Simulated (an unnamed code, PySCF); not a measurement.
# The cost of calculations on GeSiH5S

GeSiH5S (SMILES [SiH3][S][GeH2-]) has 8 atoms, and is taken here with a charge of −1 and with spin multiplicity 1. A run at the CCSD/6-311G** level (126 basis functions) took 55 s in PySCF, on 1 thread of an Intel Xeon at 2.7 GHz.

Neighbour distances: Ge–S 2.44 Å, Si–S 2.07 Å, Ge–H 1.66 to 1.68 Å, Si–H 1.47 Å. Single points, computed with PySCF 2.14.0. Each run used 1 thread of an Intel Xeon at 2.7 GHz.

| Method | Basis | Energy (hartree) | Correlation energy (hartree) | HOMO–LUMO gap (eV) | Wall time | Notes |
| --- | --- | --- | --- | --- | --- | --- |
| HF | def2-SVP (93 functions) | −2764.30419 | – | 10.84 | 8.7 s | also forces |
| B3LYP | 6-31G* (83 functions) | −2767.53305 | – | 4.82 | 38 s | Cartesian functions; also forces |
| PBE0 | def2-SVP (93 functions) | −2766.75293 | – | 5.49 | 32 s | also forces |
| MP2 | 6-31G** (93 functions) | −2764.94380 | −0.48253 | – | 39 s | 19 frozen orbitals; also forces |
| CCSD | 6-311G** (126 functions) | −2765.29528 | −0.53849 | – | 55 s | 19 frozen orbitals |

On like hardware and at like settings, PBE0/def2-SVP took about 3.7 times as long as HF/def2-SVP. No ratio to HF/def2-SVP is drawn for B3LYP/6-31G*, MP2/6-31G** or CCSD/6-311G**, since the runs differ in settings.

Another geometry was used too. Neighbour distances: Ge–S 2.43 Å, Si–S 2.07 Å, Ge–H 1.69 Å, Si–H 1.46 to 1.47 Å. Single point, run with the unnamed code. Settings: def2-SVPD (129 functions); no search from other starts. r²SCAN-D4 result: energy −2767.23966 hartree.

The CCSD/6-311G** run was launched with `OMP_NUM_THREADS=1 python calc.py`.

Times are wall-clock times, each measured once on a host shared with other jobs, which makes it rough. The results hold for the settings shown, and need not be converged.
